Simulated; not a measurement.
# The cost of calculations on C9H21AlO3

C9H21AlO3 has 34 atoms, and is taken here as neutral and with spin multiplicity 1. A run at the CCSD(T)/def2-SVP level (274 basis functions) finished in 11 s, on one NVIDIA H100 GPU and 4 threads of an AMD EPYC 7R13 (Zen 3). Every run below took under a minute.

Neighbour distances: Al–O 1.69 to 1.70 Å, C–O 1.41 Å, C–C 1.52 Å, C–H 1.10 to 1.11 Å. Single points, run with an electronic-structure code. Hardware for each run: one NVIDIA H100 GPU and 4 threads of an AMD EPYC 7R13 (Zen 3).

| Method | Basis | Energy (hartree) | Dipole (D) | Wall time | Notes |
| --- | --- | --- | --- | --- | --- |
| LDA | def2-TZVPP | −818.09195 | 0.09 | 4.1 s | also forces |
| PBE-D4 | def2-TZVPP | −823.25697 | 0.08 | 4.1 s | also forces |
| B97M-V | def2-TZVPP | −824.00507 | 0.08 | 6.6 s | also forces |
| r²SCAN-D4 | def2-TZVPP | −823.76796 | 0.10 | 4.3 s | also forces |
| B3LYP-D4 | def2-TZVPP | −824.20538 | 0.09 | 4.7 s | also forces |
| PBE0-D4 | def2-TZVPP | −823.34244 | 0.09 | 5.5 s | also forces |
| ωB97M-V | def2-TZVPP | −823.83653 | 0.10 | 7.8 s | also forces |
| PBE-QIDH | def2-TZVPP | −823.16013 | – | 6.9 s |  |
| MP2 | def2-TZVPP | −822.31771 | – | 4.5 s |  |
| CCSD(T) | def2-SVP (274 functions) | −821.31129 | – | 11 s |  |

No ratio to PBE-D4/def2-TZVPP is drawn for the higher levels, because of different settings or a GPU on a shared host.

Each time is the wall time of a single run on a shared host, where other jobs can slow it. Other jobs may have used the GPU too. The times of the program are those of a development build of December 2026. Unless noted, its times include a search for a lower state from other starts. Results belong to these settings; their convergence is not shown here.
